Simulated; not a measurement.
# The cost of calculations on C28H28MoN4O

C28H28MoN4O has 62 atoms, and is taken here with a charge of +1 and with spin multiplicity 2. A run at the B3LYP-D4/def2-SVP level (633 basis functions) took 13 s, on one NVIDIA H100 GPU and 2 threads of an AMD EPYC 7R13 (Zen 3), building on an earlier run. Every run below took under a minute.

Neighbour distances include: Mo–O 1.68 Å, Mo–N 2.11 to 2.15 Å, C–N 1.38 to 1.39 Å, C–C 1.38 to 1.50 Å. Single points, run with an electronic-structure code. Settings: def2-SVP (633 functions); unrestricted; no search from other starts; density fitting; core potential. Each one ran with one NVIDIA H100 GPU and 2 threads of an AMD EPYC 7R13 (Zen 3).

| Method | Energy (hartree) | Wall time | Notes |
| --- | --- | --- | --- |
| PBE-D4 | −1443.77145 | 9.0 s | started from an earlier run |
| B97M-V | −1445.33437 | 18 s | started from an earlier run |
| r²SCAN-D4 | −1444.63069 | 14 s | started from an earlier run |
| B3LYP-D4 | −1445.48827 | 13 s | started from an earlier run |
| BHLYP-D4 | −1444.42409 | 20 s | started from an earlier run |
| PBE0-D4 | −1443.80693 | 17 s |  |

No ratio to PBE-D4 is drawn for the higher levels, because of different settings or a start from an earlier run.

The B3LYP-D4 run was launched with `dft run in.yaml --threads 2 --pin off --events-out ev --progress --plain --max-ram 22528MiB --backend cuda --devices 0, --max-vram 18GiB`.

Times are wall-clock times, each measured once on a host shared with other jobs, which makes it rough. Other jobs may have used the GPU too. The times of the program are those of a development build of December 2026. Results belong to these settings; their convergence is not shown here.
